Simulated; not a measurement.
# Timings for Si2H5O2: r²SCAN and PBE0

Si2H5O2 has 9 atoms, and is taken here with a charge of +1 and with spin multiplicity 3, which need not be its ground state. A run at the PBE0/def2-TZVPD level (211 basis functions) took 85 s, on 1 thread of an Intel Xeon at 2.5 GHz (Skylake/Cascade Lake).

Neighbour distances: Si–Si 2.62 Å, Si–O 1.67 to 1.83 Å, Si–H 1.47 Å, O–H 0.97 Å. Single point, computed with an electronic-structure code. Settings: def2-TZVPD (211 functions); unrestricted. PBE0 took 85 s on 1 thread of an Intel Xeon at 2.5 GHz (Skylake/Cascade Lake). Result: energy −731.74448 hartree.

Another geometry was used too. Neighbour distances: Si–Si 2.61 Å, Si–O 1.64 to 1.83 Å, Si–H 1.44 Å, O–H 0.97 Å. Single point, computed with an electronic-structure code. Settings: def2-SVP (89 functions); unrestricted; no search from other starts. r²SCAN-D4 took 9.3 s on 1 thread of an Intel Xeon at 2.5 GHz (Skylake/Cascade Lake). Result: energy −731.62459 hartree.

The PBE0/def2-TZVPD run was launched with `dft run input.yaml --threads 1 --pin off --max-ram 2610MiB --events-out events.jsonl --progress --plain --runs-dir runs`.

Times are wall-clock times, each measured once on a shared host, where other jobs can slow it. The program was a development build of December 2026, and later builds may differ in speed. Unless noted, its times include a search for a lower state from other starts. The results hold for the settings shown, and need not be converged.
